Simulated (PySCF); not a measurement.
# C8H11 at 2 levels of theory: results, times and hardware

C8H11 (SMILES C=C(C)[C+]1C=CCC1) has 19 atoms, and is taken here with a charge of +1 and with spin multiplicity 1. An NMR calculation at the CAM-B3LYP/pcSseg-1 level (191 basis functions) needed 27 s in PySCF, on 1 thread of an Intel Xeon Platinum 8581C (Emerald Rapids).

Neighbour distances: C–C 1.35 to 1.53 Å, C–H 1.07 to 1.09 Å. NMR calculations, run with PySCF 2.14.0 (with in-house routines). Settings: pcSseg-1 (191 functions); density fitting. Each one ran with 1 thread of an Intel Xeon Platinum 8581C (Emerald Rapids).
- PBE: 32 s; mean C shielding 52.5 ppm, mean H shielding 26.39 ppm, HOMO–LUMO gap 2.48 eV
- CAM-B3LYP: 27 s; mean C shielding 51.5 ppm, mean H shielding 26.57 ppm, HOMO–LUMO gap 6.41 eV

At the same numerical settings on the same kind of machine, CAM-B3LYP took about 0.83 times as long as PBE. A ratio under one can come from fewer iterations or a quieter host.

Each time is the wall time of a single run on a host shared with other jobs, which makes it rough. Results belong to these settings; their convergence is not shown here.
